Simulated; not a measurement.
# The cost of calculations on NaNiN

The system is a crystal of composition NaNiN. A run at the r²SCAN level (3 atoms, 12×12×14 k mesh) needed 2.1 min, on 1 thread of an Intel Xeon Platinum 8259CL (Cascade Lake). Every run below took under five minutes.

Cell: 3 atoms, space group P-6m2, edges of 4.367, 4.367 and 3.406 Å, angles of 90°, 90° and 120°, 18.74 Å³ per atom. Single points with forces, stress, bands on a path, DOS, Bader charges, populations and fields on a grid, run with an electronic-structure code. Settings: a 12×12×14 k mesh; no spin polarisation. Hardware for each run: 1 thread of an Intel Xeon Platinum 8259CL (Cascade Lake).

| Method | Basis | Gap (eV) | Pressure (GPa) | Wall time |
| --- | --- | --- | --- | --- |
| PBE | PAW, 420 eV | none | 0.0 | 80 s |
| r²SCAN | PAW, 500 eV | none | −2.4 | 2.1 min |

No ratio is drawn from the two times, since the runs differ in settings.

The r²SCAN run was launched with `dft run input.yaml --threads 1 --pin off --max-ram 2560MiB --backend cpu --events-out ev --progress --plain --runs-dir out`.

Each time is the wall time of a single run on a host shared with other jobs, which makes it rough. The program was a development build of December 2026, and later builds may differ in speed. The results hold for the settings shown, and need not be converged.
